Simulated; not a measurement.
# What PBE and PBE0 cost for C3H10BNSi

C3H10BNSi (SMILES CN=C(C)B[SiH3]) has 16 atoms, and is taken here as neutral and with spin multiplicity 1. A geometry optimisation at the PBE0-D4/def2-SVP level (138 basis functions) took 1.9 min, on 2 threads of an Intel Xeon 6975P-C (Granite Rapids). Every run below took under five minutes.

Neighbour distances at the start include: B–Si 1.97 Å, C–N 1.30 to 1.51 Å, C–C 1.57 Å, B–C 1.55 Å. Geometry optimisation, computed with an electronic-structure code. Settings: def2-SVP (138 functions). PBE0-D4 took 1.9 min on 2 threads of an Intel Xeon 6975P-C (Granite Rapids). Result: energy −488.79051 hartree, dipole 5.51 D.

Neighbour distances at the start include: B–Si 1.97 Å, C–N 1.30 to 1.51 Å, C–C 1.57 Å, B–C 1.55 Å. Geometry optimisation, computed with an electronic-structure code. Settings: STO-3G (44 functions). PBE took 28 s on 1 thread of an Intel Xeon 6975P-C (Granite Rapids). Result: energy −483.14564 hartree, dipole 2.47 D.

The PBE0-D4/def2-SVP run was launched with `dft run input.yaml --threads 2 --pin off --max-ram 3072MiB --backend cpu --events-out ev --progress --plain --runs-dir out`.

Each time is the wall time of a single run on a host shared with other jobs, which makes it rough. The program was a development build of December 2026, and later builds may differ in speed. Unless noted, its times include a search for a lower state from other starts. The results hold for the settings shown, and need not be converged.
